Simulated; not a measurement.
# MoS4: results and run times by method

MoS4 has 5 atoms, and is taken here with a charge of −2 and with spin multiplicity 1. A run at the CCSD(T)/def2-SVPD level (142 basis functions) needed 26 s, on 4 threads of an Arm Neoverse V2, building on an earlier run.

Neighbour distances: Mo–S 2.21 Å. Single points, computed with an electronic-structure code. Settings: no search from other starts; core potential; started from an earlier run. Each one ran with 4 threads of an Arm Neoverse V2.

| Method | Basis | Energy (hartree) | Correlation energy (hartree) | HOMO–LUMO gap (eV) | Wall time | Notes |
| --- | --- | --- | --- | --- | --- | --- |
| LDA | def2-TZVPD (224 functions) | −1655.73269 | – | 2.16 | 1.8 s |  |
| PBE-D4 | def2-TZVPD (224 functions) | −1660.66137 | – | 2.17 | 3.4 s | also forces |
| r²SCAN-D4 | def2-TZVPD (224 functions) | −1661.22351 | – | 2.41 | 7.5 s |  |
| HF | def2-TZVPD (224 functions) | −1657.80055 | – | 6.95 | 3.5 s |  |
| CAM-B3LYP-D4 | def2-TZVPD (224 functions) | −1661.24639 | – | 5.29 | 6.0 s |  |
| HSE06-D4 | def2-TZVPD (224 functions) | −1660.67782 | – | 2.97 | 4.8 s |  |
| PBE0-D4 | def2-TZVPD (224 functions) | −1660.70628 | – | 3.71 | 5.5 s |  |
| PBE-QIDH | def2-TZVPD (224 functions) | −1660.27345 | – | – | 9.0 s | 20 frozen orbitals |
| MP2 | def2-TZVPD (224 functions) | −1659.09056 | −1.28998 | – | 4.0 s | 20 frozen orbitals |
| RPA@PBE | def2-TZVPD (224 functions) | −1659.54739 | −1.82817 | – | 7.0 s | 20 frozen orbitals |
| CCSD(T) | def2-SVPD (142 functions) | −1658.33263 | −1.08288 | – | 26 s | 20 frozen orbitals |

No ratio to PBE-D4/def2-TZVPD is drawn for the higher levels, since the runs differ in settings. The highest filled level lies above zero in at least one run, where the extra charge is then held only by the finite basis.

The CCSD(T)/def2-SVPD run was launched with `dft run in.yaml --threads 4 --pin off --events-out ev --progress --plain --max-ram 3916MiB`.

Each time is the wall time of a single run on a host shared with other jobs, which makes it rough. The times of the program are those of a development build of December 2026. Results belong to these settings; their convergence is not shown here.
